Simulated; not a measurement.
Timings for CH2ClNSe: LDA, CCSD(T) and more

CH2ClNSe (SMILES N=C(Cl)[SeH]) has 6 atoms, and is taken here as neutral and with spin multiplicity 1. A run at the CCSD(T)/def2-TZVPP level (180 basis functions) took 97 s, on 2 threads of an Arm Neoverse V1. Every run below took under five minutes.

Neighbour distances include: C–Se 1.92 Å, C–Cl 1.73 Å, C–N 1.25 Å, Se–H 1.46 Å. Single points, computed with an electronic-structure code. Hardware for each run: 2 threads of an Arm Neoverse V1.

Method     Basis                       Energy (hartree)  Correlation energy (hartree)  HOMO–LUMO gap (eV)  Dipole (D)  Wall time  Notes
LDA        def2-TZVPP (180 functions)  −2950.14539       –                             4.39                –           1.4 s
revPBE-D4  def2-TZVPP (180 functions)  −2955.55880       –                             4.44                –           2.5 s
B97M-V     def2-TZVPP (180 functions)  −2955.27857       –                             4.96                –           12 s
r²SCAN-D4  def2-TZVPP (180 functions)  −2955.75352       –                             4.86                2.02        7.0 s      also forces
HSE06-D4   def2-TZVPP (180 functions)  −2955.29540       –                             5.71                –           4.6 s
PBE0-D4    def2-TZVPP (180 functions)  −2955.30490       –                             6.49                –           4.0 s
ωB97X-V    def2-TZVPP (180 functions)  −2955.52229       –                             10.95               –           10 s
PBE-QIDH   def2-TZVPP (180 functions)  −2954.88105       –                             –                   –           7.5 s      16 frozen orbitals
MP2        def2-QZVPP (333 functions)  −2954.07943       −1.17162                      –                   –           23 s       16 frozen orbitals
RPA@PBE    def2-TZVPP (180 functions)  −2954.07280       −1.28561                      –                   –           6.0 s      16 frozen orbitals
CCSD(T)    def2-TZVPP (180 functions)  −2953.73134       −0.88790                      –                   –           97 s       16 frozen orbitals

With matching settings and hardware, PBE-QIDH/def2-TZVPP took about 5.2 times as long as LDA/def2-TZVPP, RPA@PBE/def2-TZVPP about 4.1 times and CCSD(T)/def2-TZVPP about 67 times. No ratio to LDA/def2-TZVPP is drawn for r²SCAN-D4/def2-TZVPP or MP2/def2-QZVPP, since the runs differ in settings.

The CCSD(T)/def2-TZVPP run was launched with:
    dft run in.yaml --threads 2 --pin off --events-out ev --progress --plain --max-ram 4352MiB

Each time is the wall time of a single run on a host shared with other jobs, which makes it rough. The program was a development build of December 2026, and later builds may differ in speed. Unless noted, its times include a search for a lower state from other starts. Results belong to these settings; their convergence is not shown here.
